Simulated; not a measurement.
# Timings for LiSiOBr: PBE0 and CCSD(T)

LiSiOBr has 4 atoms, and is taken here as neutral and with spin multiplicity 1. A run at the CCSD(T)/def2-TZVPP level (140 basis functions) finished in 26 s, on 2 threads of an Intel Xeon at 2.5 GHz (Skylake/Cascade Lake). Every run below took under a minute.

Neighbour distances include: Si–Br 2.59 Å, Li–Br 2.41 Å, Si–O 1.56 Å, Li–Si 2.64 Å. Single points, run with an electronic-structure code. Each one ran with 2 threads of an Intel Xeon at 2.5 GHz (Skylake/Cascade Lake).
- PBE0 (def2-TZVPD, 157 functions; also forces): 8.1 s; energy −2946.06153 hartree, HOMO–LUMO gap 5.46 eV, dipole 2.99 D
- CCSD(T) (def2-TZVPP, 140 functions; 15 frozen orbitals): 26 s; energy −2944.54113 hartree, correlation energy −0.69169 hartree

No ratio is drawn from the two times, since the runs differ in settings.

The CCSD(T)/def2-TZVPP run was launched with `dft run input.yaml --threads 2 --pin off --max-ram 4350MiB --events-out events.jsonl --progress --plain --runs-dir runs`.

Each time is the wall time of a single run on a host shared with other jobs, which makes it rough. The program was a development build of December 2026, and later builds may differ in speed. Unless noted, its times include a search for a lower state from other starts. The results hold for the settings shown, and need not be converged.
